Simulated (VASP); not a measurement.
Timings for Sc3InN: PBE and r²SCAN

The system is a crystal of composition Sc3InN. A run at the r²SCAN-D4 level (5 atoms, 4×4×4 shifted k mesh) took 62 s in VASP, with 1 MPI rank on an AMD EPYC 9R45 (Zen 5). Every run below took under five minutes.

Cell: 5 atoms, space group Pm-3m, edges of 4.448 Å, angles of 90°, 17.60 Å³ per atom. Single points, computed with VASP 6.6.1. Settings: plane waves to 520 eV with PAW (In_d, N, Sc_sv); no spin polarisation.

Method     k mesh         Gap (eV)  Pressure (GPa)  Wall time  Hardware                                         Notes
PBE        8×8×8          none      1.9             56 s       1 MPI rank, Intel Xeon 6975P-C (Granite Rapids)  also fields on a grid
r²SCAN-D4  4×4×4 shifted  none      0.3             62 s       1 MPI rank, AMD EPYC 9R45 (Zen 5)

No cost ratio is given, since the runs differ in hardware and settings. The time of r²SCAN-D4 includes a first step with PBE, which took 10 s.

Each step of the r²SCAN-D4 run was launched with:
    mpirun -np 1 vasp_std > vasp.out

Each time is the wall time of a single run on a host shared with other jobs, which makes it rough. Results belong to these settings; their convergence is not shown here.
